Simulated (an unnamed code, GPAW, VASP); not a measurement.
# What PBE and G₀W₀+BSE@PBE cost for BeS

The system is a crystal of composition BeS. A run at the G₀W₀+BSE@PBE level (2 atoms, 8×8×8 k mesh) needed 24 min in VASP, with 4 MPI ranks on an Intel Xeon Platinum 8488C (Sapphire Rapids).

Cell: 2 atoms, space group F-43m, edges of 3.429 Å, angles of 60°, 14.26 Å³ per atom. Single points, computed with VASP 6.6.1. Settings: no spin polarisation.

| Method | Basis | k mesh | Gap (eV) | Lowest direct exciton (eV) | Pressure (GPa) | Correlation energy (eV/atom) | Wall time | Hardware | Notes |
| --- | --- | --- | --- | --- | --- | --- | --- | --- | --- |
| PBE | PAW (Be, S), 520 eV | 4×4×4 | 3.10 | – | 2.1 | – | 2.2 s | 1 MPI rank, Intel Xeon 6975P-C (Granite Rapids) |  |
| r²SCAN | PAW (Be, S), 520 eV | 9×9×9 | 3.67 | – | 1.4 | – | 40 s | 1 MPI rank, Intel Xeon 6975P-C (Granite Rapids) |  |
| HF | PAW (Be, S), 520 eV | 4×4×4 | 10.63 | – | 5.5 | – | 52 s | 1 MPI rank, Intel Xeon 6975P-C (Granite Rapids) | also fields on a grid |
| B3LYP | PAW (Be, S), 520 eV | 5×5×5 | 5.05 | – | 2.6 | – | 1.8 min | 1 MPI rank, AMD EPYC 7R13 (Zen 3) |  |
| HSE06 | PAW (Be, S), 450 eV | 4×4×4 | 4.08 | – | 0.5 | – | 19 s | 1 MPI rank, Intel Xeon Platinum 8375C (Ice Lake) | PRECFOCK = Fast |
| PBE0-D4 | PAW (Be, S), 520 eV | 4×4×4 | 4.82 | – | −2.2 | – | 33 s | 1 MPI rank, Intel Xeon 6975P-C (Granite Rapids) |  |
| RPA@PBE | PAW (Be_GW, S_GW), 300 eV | 3×3×3 | – | – | – | −6.046 | 10 s | 4 MPI ranks, Intel Xeon 6975P-C (Granite Rapids) | response to 200 eV, extrapolated; PRECFOCK = Fast |
| G₀W₀@PBE | PAW (Be_GW, S_GW), 300 eV | 4×4×4 | 4.46 | – | – | – | 26 s | 4 MPI ranks, Intel Xeon Platinum 8259CL (Cascade Lake) | 184 bands; screening to 200 eV; PRECFOCK = Fast |
| G₀W₀@PBEsol | PAW (Be_GW, S_GW), 300 eV | 4×4×4 | 4.40 | – | – | – | 19 s | 4 MPI ranks, Intel Xeon Platinum 8259CL (Cascade Lake) | 184 bands; screening to 200 eV; PRECFOCK = Fast |
| G₀W₀@r²SCAN | PAW (Be_GW, S_GW), 300 eV | 4×4×4 | 4.71 | – | – | – | 39 s | 4 MPI ranks, Intel Xeon Platinum 8259CL (Cascade Lake) | 184 bands; screening to 200 eV; PRECFOCK = Fast |
| G₀W₀+BSE@PBE | PAW (Be_GW, S_GW), 260 eV | 8×8×8 | 4.43 | 6.82 | – | – | 24 min | 4 MPI ranks, Intel Xeon Platinum 8488C (Sapphire Rapids) | 104 bands; screening to 160 eV; BSE over 4 filled and 8 empty bands; PRECFOCK = Fast in GW |

No ratio to PBE is drawn for the higher levels, because of different hardware or settings or a very short run. From PBE to PBE0-D4 the gap goes from 3.10 to 4.82 eV. The 4.46 eV of G₀W₀@PBE is a quasiparticle gap; its starting point has 3.10 eV. The exciton of G₀W₀+BSE@PBE is to be compared with that run's direct quasiparticle gap of 7.24 eV. The times of r²SCAN, HF, B3LYP, HSE06 and PBE0-D4 include a first step with PBE, which took 7.5 s, 2.3 s, 3.4 s, 1.8 s and 2.3 s. Of the 24 min for G₀W₀+BSE@PBE, the GW step itself took 4.5 min and the BSE step took 20 min.

The starting cell is the same as above. Relaxations of cell and atoms, computed with the unnamed code. Settings: no spin polarisation.

| Method | Basis | k mesh | Relaxed volume (Å³/atom) | Gap (eV) | Hardware |
| --- | --- | --- | --- | --- | --- |
| PBE | PAW, 420 eV | 8×8×8 | 14.49 | 3.14 | 1 thread, AMD EPYC 7R43 (Zen 3) |
| r²SCAN | PAW, 500 eV | 9×9×9 | 14.42 | 3.69 | 2 threads, Arm Neoverse V2 |
| HF | PAW, 420 eV | 5×5×5 | 15.13 | 10.92 | 1 × NVIDIA H100 + 2 threads, AMD EPYC 7R13 (Zen 3) |
| HSE06 | PAW, 420 eV | 5×5×5 | 14.30 | 4.38 | 1 × NVIDIA H100 + 2 threads, AMD EPYC 7R13 (Zen 3) |

No ratio to PBE is drawn for r²SCAN or HSE06, since the runs differ in hardware and settings.

The cell is the same as at the start above. Single points, run with GPAW 26.7.0. Settings: no spin polarisation.

| Method | Basis | k mesh | Gap (eV) | Pressure (GPa) | Hardware | Notes |
| --- | --- | --- | --- | --- | --- | --- |
| PBE | PAW, 800 eV | 9×9×9 | 3.20 | 2.2 | 1 thread, Intel Xeon 6975P-C (Granite Rapids) | also stress |
| r²SCAN | PAW, 800 eV | 9×9×9 | 3.66 | 2.0 | 1 thread, Intel Xeon 6975P-C (Granite Rapids) | also stress |
| G₀W₀@PBE | PAW, 600 eV | 6×6×6 | 4.54 | – | 1 thread, Intel Xeon at 2.5 GHz (Skylake/Cascade Lake) | screening to 200 eV, extrapolated; plasmon pole |

The gap is 0.46 eV wider with r²SCAN than with PBE. The 4.54 eV of G₀W₀@PBE is a quasiparticle gap; its starting point has 3.10 eV.

The cell is the same as above. Single points, run with the unnamed code. Settings: plane waves to 420 eV with PAW; a 6×6×6 k mesh; no spin polarisation.

| Method | Gap (eV) | Pressure (GPa) | Hardware | Notes |
| --- | --- | --- | --- | --- |
| PBE | 3.11 | 1.6 | 1 thread, AMD EPYC 7R43 (Zen 3) | also forces and stress |
| G₀W₀@PBE | 4.50 | – | 1 × NVIDIA H100 + 2 threads, AMD EPYC 7R13 (Zen 3) | 211 empty bands; screening to 220 eV; contour deformation |

The 4.50 eV of G₀W₀@PBE is a quasiparticle gap; its starting point has 3.11 eV.

Each step of the G₀W₀+BSE@PBE run was launched with `mpirun -np 4 vasp_std > vasp.out`.

Times are wall-clock times, each measured once on a shared host, where other jobs can slow it. The unnamed code was a development build of December 2026. Gaps are read on the k mesh, which can miss the band edges. The 3×3×3 mesh is coarse, and a denser one would cost more. The results hold for the settings shown, and need not be converged.
